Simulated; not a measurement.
# AlGeNH5OF: results and run times by method

AlGeNH5OF has 10 atoms, and is taken here as neutral and with spin multiplicity 1. A run at the r²SCAN-D4/def2-SVP level (117 basis functions) finished in 2.5 s, on 2 threads of an Arm Neoverse V1. Every run below took under ten seconds.

Neighbour distances include: Al–Ge 2.74 Å, Ge–F 1.84 Å, Ge–N 1.80 Å, Al–O 1.64 Å. Single points, computed with an electronic-structure code. Hardware for each run: 2 threads of an Arm Neoverse V1.

| Method | Basis | Energy (hartree) | Wall time | Notes |
| --- | --- | --- | --- | --- |
| r²SCAN-D4 | def2-SVP (117 functions) | −2551.67311 | 2.5 s | no search from other starts |
| HF | STO-3G (47 functions) | −2519.27139 | 0.26 s |  |

No cost ratio is given, since the runs differ in settings.

The r²SCAN-D4/def2-SVP run was launched with `dft run input.yaml --threads 2 --pin off --max-ram 4350MiB --events-out events.jsonl --progress --plain --runs-dir runs`.

Each time is the wall time of a single run on a shared host, where other jobs can slow it. The times of the program are those of a development build of December 2026. Unless noted, its times include a search for a lower state from other starts. The results hold for the settings shown, and need not be converged.
